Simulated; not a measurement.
The cost of calculations on CHClF2Si

CHClF2Si (SMILES F[SiH]=C(F)Cl) has 6 atoms, and is taken here as neutral and with spin multiplicity 1. A geometry optimisation at the B3LYP-D4/STO-3G level (34 basis functions) needed 13 s, on 1 thread of an Arm Neoverse V2.

Neighbour distances at the start include: Si–F 1.60 Å, C–Cl 1.74 Å, Si–C 1.78 Å, C–F 1.36 Å. Geometry optimisations, run with an electronic-structure code.

Method    Basis                    Energy (hartree)  Dipole (D)  Wall time  Hardware                                       Notes
LDA       def2-SVP (83 functions)  −983.37763        1.22        12 s       1 thread, Intel Xeon 6975P-C (Granite Rapids)
B3LYP-D4  STO-3G (34 functions)    −976.28108        2.14        13 s       1 thread, Arm Neoverse V2                      no search from other starts

No ratio is drawn from the two times, since the runs differ in hardware and settings.

Another geometry was used too. Neighbour distances include: C–Cl 1.74 Å, Si–F 1.60 Å, Si–C 1.78 Å, C–F 1.36 Å. Single point, computed with an electronic-structure code. Settings: def2-SVP (83 functions); no search from other starts. r²SCAN-D4 took 1.9 s on 1 thread of an Arm Neoverse V2. Result: energy −987.46679 hartree.

The B3LYP-D4/STO-3G run was launched with:
    dft run input.yaml --threads 1 --pin off --max-ram 2048MiB --backend cpu --events-out ev --progress --plain --runs-dir out

Each time is the wall time of a single run on a shared host, where other jobs can slow it. The times of the program are those of a development build of December 2026. Unless noted, its times include a search for a lower state from other starts. Results belong to these settings; their convergence is not shown here.
